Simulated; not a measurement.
# CH8BN2 at 2 levels of theory: results, times and hardware

CH8BN2 (SMILES C[N][BH2-][NH3+]) has 12 atoms, and is taken here as neutral and with spin multiplicity 2. A run at the r²SCAN-D4/def2-SVP level (96 basis functions) needed 2.7 s, on 2 threads of an Arm Neoverse V1.

Neighbour distances include: C–N 1.40 Å, B–N 1.45 to 1.68 Å, N–H 1.01 Å, C–H 1.10 Å. Single points, run with an electronic-structure code. Settings: unrestricted. Hardware for each run: 2 threads of an Arm Neoverse V1.

| Method | Basis | Energy (hartree) | Wall time | Notes |
| --- | --- | --- | --- | --- |
| r²SCAN-D4 | def2-SVP (96 functions) | −176.99885 | 2.7 s | no search from other starts |
| HF | STO-3G (28 functions) | −173.89984 | 0.14 s |  |

No cost ratio is given, since the runs differ in settings.

The r²SCAN-D4/def2-SVP run was launched with `dft run input.yaml --threads 2 --pin off --max-ram 4350MiB --events-out events.jsonl --progress --plain --runs-dir runs`.

Times are wall-clock times, each measured once on a shared host, where other jobs can slow it. The program was a development build of December 2026, and later builds may differ in speed. Unless noted, its times include a search for a lower state from other starts. The results hold for the settings shown, and need not be converged.
